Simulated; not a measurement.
The cost of calculations on C5H9FSi

C5H9FSi (SMILES FC1C=CC([SiH3])C1) has 16 atoms, and is taken here as neutral and with spin multiplicity 1. A run at the r²SCAN-D4/def2-SVP level (147 basis functions) needed 1.9 s, on 4 threads of an Arm Neoverse V2.

Neighbour distances include: Si–C 1.92 Å, C–F 1.39 Å, C–C 1.32 to 1.54 Å, Si–H 1.46 Å. Single points, run with an electronic-structure code. Each run used 4 threads of an Arm Neoverse V2.

Method     Basis                     Energy (hartree)  Wall time  Notes
r²SCAN-D4  def2-SVP (147 functions)  −584.75107        1.9 s      no search from other starts
HF         STO-3G (48 functions)     −575.89999        0.18 s

No ratio is drawn from the two times, since the runs differ in settings.

The r²SCAN-D4/def2-SVP run was launched with:
    dft run input.yaml --threads 4 --pin off --max-ram 7830MiB --events-out events.jsonl --progress --plain --runs-dir runs

Times are wall-clock times, each measured once on a shared host, where other jobs can slow it. The times of the program are those of a development build of December 2026. Unless noted, its times include a search for a lower state from other starts. Results belong to these settings; their convergence is not shown here.
